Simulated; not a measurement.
C6H5FO2: results and run times by method

C6H5FO2 (SMILES Cc1cc(F)coc1=O) has 14 atoms, and is taken here as neutral and with spin multiplicity 1. A run at the CCSD(T)/def2-SVP level (151 basis functions) needed 61 s, on 4 threads of an Arm Neoverse V1. Every run below took under five minutes.

Neighbour distances: C–F 1.33 Å, C–O 1.20 to 1.38 Å, C–C 1.35 to 1.49 Å, C–H 1.09 to 1.10 Å. Single points, run with an electronic-structure code. Each one ran with 4 threads of an Arm Neoverse V1.

Method   Basis                       Energy (hartree)  Correlation energy (hartree)  Wall time  Notes
MP2      def2-TZVPP (349 functions)  −481.09623        −1.64676                      13 s       9 frozen orbitals
CCSD(T)  def2-SVP (151 functions)    −480.29780        −1.41027                      61 s       9 frozen orbitals

No cost ratio is given, since the runs differ in settings.

Another geometry was used too. Neighbour distances: C–F 1.34 Å, C–O 1.20 to 1.38 Å, C–C 1.35 to 1.49 Å, C–H 1.08 to 1.09 Å. Single point, run with an electronic-structure code. Settings: def2-SVP (151 functions); no search from other starts. r²SCAN-D4 took 2.2 s on 4 threads of an Arm Neoverse V1. Result: energy −481.31406 hartree.

The CCSD(T)/def2-SVP run was launched with:
    dft run input.yaml --threads 4 --pin off --max-ram 7830MiB --events-out events.jsonl --progress --plain --runs-dir runs

Times are wall-clock times, each measured once on a shared host, where other jobs can slow it. The times of the program are those of a development build of December 2026. Unless noted, its times include a search for a lower state from other starts. Results belong to these settings; their convergence is not shown here.
